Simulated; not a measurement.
# C2H4AlF at 2 levels of theory: results, times and hardware

C2H4AlF (SMILES C=[CH][AlH][F]) has 8 atoms, and is taken here as neutral and with spin multiplicity 3, which need not be its ground state. A run at the PBE0/def2-TZVPD level (193 basis functions) took 8.1 s, on 2 threads of an Intel Xeon Platinum 8259CL (Cascade Lake).

Neighbour distances include: Al–F 1.67 Å, Al–C 1.93 Å, C–C 1.35 Å, Al–H 1.58 Å. Single point, computed with an electronic-structure code. Settings: def2-TZVPD (193 functions); unrestricted. PBE0 took 8.1 s on 2 threads of an Intel Xeon Platinum 8259CL (Cascade Lake). Result: energy −420.56431 hartree.

Another geometry was used too. Neighbour distances include: Al–F 1.65 Å, Al–C 1.97 Å, C–C 1.33 Å, Al–H 1.53 Å. Single point, computed with an electronic-structure code. Settings: def2-SVP (80 functions); unrestricted; no search from other starts. r²SCAN-D4 took 1.9 s on 2 threads of an Intel Xeon Platinum 8259CL (Cascade Lake). Result: energy −420.44941 hartree.

The PBE0/def2-TZVPD run was launched with `dft run input.yaml --threads 2 --pin off --max-ram 4350MiB --events-out events.jsonl --progress --plain --runs-dir runs`.

Each time is the wall time of a single run on a shared host, where other jobs can slow it. The times of the program are those of a development build of December 2026. Unless noted, its times include a search for a lower state from other starts. Results belong to these settings; their convergence is not shown here.
